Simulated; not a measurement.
TiNH5OF4: results and run times by method

TiNH5OF4 has 12 atoms, and is taken here as neutral and with spin multiplicity 1. A run at the CCSD(T)/def2-TZVPP level (320 basis functions) needed 27 s, on one NVIDIA H100 GPU and 4 threads of an AMD EPYC 7R13 (Zen 3).

Neighbour distances include: Ti–F 1.75 to 2.21 Å, Ti–N 1.93 Å, F–H 1.02 Å, O–H 0.96 to 0.99 Å. No bond of normal length joins TiNH3F4 and H2O, which come within 1.40 Å. Single points, computed with an electronic-structure code.

Method     Basis                       Energy (hartree)  Correlation energy (hartree)  HOMO–LUMO gap (eV)  Wall time  Hardware                                            Notes
LDA        def2-TZVPP (320 functions)  −1376.82409       –                             –                   13 s       1 × NVIDIA H100 + 4 threads, AMD EPYC 7R13 (Zen 3)
PBE-D4     def2-TZVPP (320 functions)  −1381.65059       –                             –                   24 s       1 × NVIDIA H100 + 4 threads, AMD EPYC 7R13 (Zen 3)
B97M-V     def2-TZVPP (320 functions)  −1381.97848       –                             –                   6.5 s      1 × NVIDIA H100 + 4 threads, AMD EPYC 7R13 (Zen 3)
r²SCAN-D4  def2-TZVPP (320 functions)  −1382.12953       –                             –                   9.0 s      1 × NVIDIA H100 + 4 threads, AMD EPYC 7R13 (Zen 3)
HF         STO-3G (53 functions)       −1362.81498       –                             –                   0.51 s     4 threads, AMD EPYC 7R13 (Zen 3)
B3LYP-D4   def2-TZVPP (320 functions)  −1382.40561       –                             –                   7.5 s      1 × NVIDIA H100 + 4 threads, AMD EPYC 7R13 (Zen 3)
PBE0-D4    def2-TZVPP (320 functions)  −1381.64195       –                             6.17                9.5 s      1 × NVIDIA H100 + 4 threads, AMD EPYC 7R13 (Zen 3)
ωB97M-V    def2-TZVPP (320 functions)  −1382.15471       –                             –                   15 s       1 × NVIDIA H100 + 4 threads, AMD EPYC 7R13 (Zen 3)
PBE-QIDH   def2-TZVPP (320 functions)  −1381.45803       –                             –                   11 s       1 × NVIDIA H100 + 4 threads, AMD EPYC 7R13 (Zen 3)  11 frozen orbitals
MP2        def2-QZVPP (585 functions)  −1381.04522       −2.11972                      –                   11 s       1 × NVIDIA H100 + 4 threads, AMD EPYC 7R13 (Zen 3)  11 frozen orbitals
RPA@PBE    def2-TZVPP (320 functions)  −1381.68890       −2.96015                      –                   14 s       1 × NVIDIA H100 + 4 threads, AMD EPYC 7R13 (Zen 3)  11 frozen orbitals
CCSD(T)    def2-TZVPP (320 functions)  −1380.91747       −2.03127                      –                   27 s       1 × NVIDIA H100 + 4 threads, AMD EPYC 7R13 (Zen 3)  11 frozen orbitals

No ratio to PBE-D4/def2-TZVPP is drawn for the higher levels, because of different settings or a GPU on a shared host.

The CCSD(T)/def2-TZVPP run was launched with:
    dft run in.yaml --threads 4 --pin off --events-out ev --progress --plain --max-ram 66560MiB --backend cuda --devices 0, --max-vram 37GiB

Each time is the wall time of a single run on a shared host, where other jobs can slow it. Other jobs may have used the GPU too. The program was a development build of December 2026, and later builds may differ in speed. Unless noted, its times include a search for a lower state from other starts. The results hold for the settings shown, and need not be converged.
